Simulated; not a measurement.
# What PBE and HSE06 cost for LiCuO2

The system is a crystal of composition LiCuO2. A run at the HSE06 level (8 atoms, 6×6×4 k mesh) took 2.7 min, on 4 threads of an Arm Neoverse V2. Every run below took under five minutes.

Cell: 8 atoms, space group Cmcm, edges of 5.284, 5.284 and 5.208 Å, angles of 90°, 90° and 144.7°, 10.49 Å³ per atom. Single points with forces, stress and bands on a path, computed with an electronic-structure code. Settings: no spin polarisation. Hardware for each run: 4 threads of an Arm Neoverse V2.
- PBE (plane waves to 420 eV with PAW; 8×8×6 mesh): 6.2 s; gap 0.19 eV, pressure 5.4 GPa, largest force 0.498 eV/Å
- r²SCAN (plane waves to 500 eV with PAW; 8×8×6 mesh): 10 s; gap 0.53 eV, pressure 0.0 GPa, largest force 0.002 eV/Å
- HSE06 (plane waves to 420 eV with PAW; 6×6×4 mesh): 2.7 min; gap 2.12 eV, pressure −0.8 GPa, largest force 0.340 eV/Å
- PBE0 (plane waves to 420 eV with PAW; 6×6×4 mesh): 2.6 min; gap 2.88 eV, pressure −1.0 GPa, largest force 0.355 eV/Å

No ratio to PBE is drawn for r²SCAN, HSE06 or PBE0, since the runs differ in settings.

Starting cell: 8 atoms, space group Cmcm, edges of 5.334, 5.334 and 5.279 Å, angles of 90°, 90° and 143.8°, 11.09 Å³ per atom. Relaxation of cell and atoms, run with an electronic-structure code. Settings: plane waves to 500 eV with PAW; an 8×8×4 k mesh; no spin polarisation. r²SCAN took 31 s on 4 threads of an Arm Neoverse V2. Result: relaxed volume 10.49 Å³/atom, gap 0.53 eV.

The HSE06 run was launched with `dft run input.yaml --threads 4 --pin off --max-ram 5529MiB --backend cpu --events-out ev --progress --plain --runs-dir out`.

Each time is the wall time of a single run on a shared host, where other jobs can slow it. The times of the program are those of a development build of December 2026. Gaps are read on the k mesh, which can miss the band edges. Results belong to these settings; their convergence is not shown here.
